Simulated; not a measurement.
# What HF and r²SCAN cost for C2H12Si3

C2H12Si3 (SMILES C[SiH2][SiH2]C[SiH3]) has 17 atoms, and is taken here as neutral and with spin multiplicity 1. A run at the r²SCAN-D4/def2-SVP level (142 basis functions) took 2.1 s, on 2 threads of an Intel Xeon Platinum 8488C (Sapphire Rapids). Every run below took under ten seconds.

Neighbour distances: Si–Si 2.31 Å, Si–C 1.90 to 1.91 Å, Si–H 1.46 to 1.48 Å, C–H 1.09 Å. Single points, run with an electronic-structure code. Hardware for each run: 2 threads of an Intel Xeon Platinum 8488C (Sapphire Rapids).

| Method | Basis | Energy (hartree) | Wall time | Notes |
| --- | --- | --- | --- | --- |
| r²SCAN-D4 | def2-SVP (142 functions) | −951.44799 | 2.1 s | no search from other starts |
| HF | STO-3G (49 functions) | −938.66509 | 0.28 s |  |

No ratio is drawn from the two times, since the runs differ in settings.

The r²SCAN-D4/def2-SVP run was launched with `dft run input.yaml --threads 2 --pin off --max-ram 4350MiB --events-out events.jsonl --progress --plain --runs-dir runs`.

Times are wall-clock times, each measured once on a host shared with other jobs, which makes it rough. The times of the program are those of a development build of December 2026. Unless noted, its times include a search for a lower state from other starts. Results belong to these settings; their convergence is not shown here.
